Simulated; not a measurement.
# SnGeSiH4: results and run times by method

SnGeSiH4 (SMILES [SiH3][Sn+]=[GeH]) has 7 atoms, and is taken here with a charge of +1 and with spin multiplicity 2. A run at the r²SCAN-D4/def2-SVP level (96 basis functions) finished in 1.8 s, on 2 threads of an Intel Xeon 6975P-C (Granite Rapids). Every run below took under ten seconds.

Neighbour distances: Sn–Ge 2.61 Å, Sn–Si 2.75 Å, Ge–H 1.65 Å, Si–H 1.48 Å. Single points, run with an electronic-structure code. Settings: unrestricted. Hardware for each run: 2 threads of an Intel Xeon 6975P-C (Granite Rapids).

| Method | Basis | Energy (hartree) | Wall time | Notes |
| --- | --- | --- | --- | --- |
| r²SCAN-D4 | def2-SVP (96 functions) | −2582.58335 | 1.8 s | no search from other starts; core potential |
| HF | STO-3G (58 functions) | −8302.76650 | 2.8 s |  |

No ratio is drawn from the two times, since the runs differ in settings.

The r²SCAN-D4/def2-SVP run was launched with `dft run input.yaml --threads 2 --pin off --max-ram 4350MiB --events-out events.jsonl --progress --plain --runs-dir runs`.

Times are wall-clock times, each measured once on a host shared with other jobs, which makes it rough. The program was a development build of December 2026, and later builds may differ in speed. Unless noted, its times include a search for a lower state from other starts. The results hold for the settings shown, and need not be converged.
